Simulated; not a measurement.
# How long does CCSD(T) take for C3H5F3O2?

C3H5F3O2 (SMILES COC(F)OC(F)F) has 13 atoms, and is taken here as neutral and with spin multiplicity 1. A run at the CCSD(T)/def2-SVP level (137 basis functions) finished in 33 s, on 4 threads of an Arm Neoverse V2. Every run below took under a minute.

Neighbour distances: C–F 1.34 to 1.37 Å, C–O 1.36 to 1.42 Å, C–H 1.10 to 1.12 Å. Single points, run with an electronic-structure code. Each one ran with 4 threads of an Arm Neoverse V2.

| Method | Basis | Energy (hartree) | Correlation energy (hartree) | Wall time | Notes |
| --- | --- | --- | --- | --- | --- |
| MP2 | def2-TZVPP (318 functions) | −566.50585 | −1.71069 | 6.3 s | 8 frozen orbitals |
| CCSD(T) | def2-SVP (137 functions) | −565.50201 | −1.39632 | 33 s | 8 frozen orbitals |

No cost ratio is given, since the runs differ in settings.

Another geometry was used too. Neighbour distances: C–F 1.33 to 1.36 Å, C–O 1.35 to 1.42 Å, C–H 1.09 to 1.11 Å. Single point, run with an electronic-structure code. Settings: def2-SVP (137 functions); no search from other starts. r²SCAN-D4 took 1.5 s on 4 threads of an Arm Neoverse V2. Result: energy −566.59834 hartree.

The CCSD(T)/def2-SVP run was launched with `dft run input.yaml --threads 4 --pin off --max-ram 7830MiB --events-out events.jsonl --progress --plain --runs-dir runs`.

Each time is the wall time of a single run on a shared host, where other jobs can slow it. The times of the program are those of a development build of December 2026. Unless noted, its times include a search for a lower state from other starts. Results belong to these settings; their convergence is not shown here.
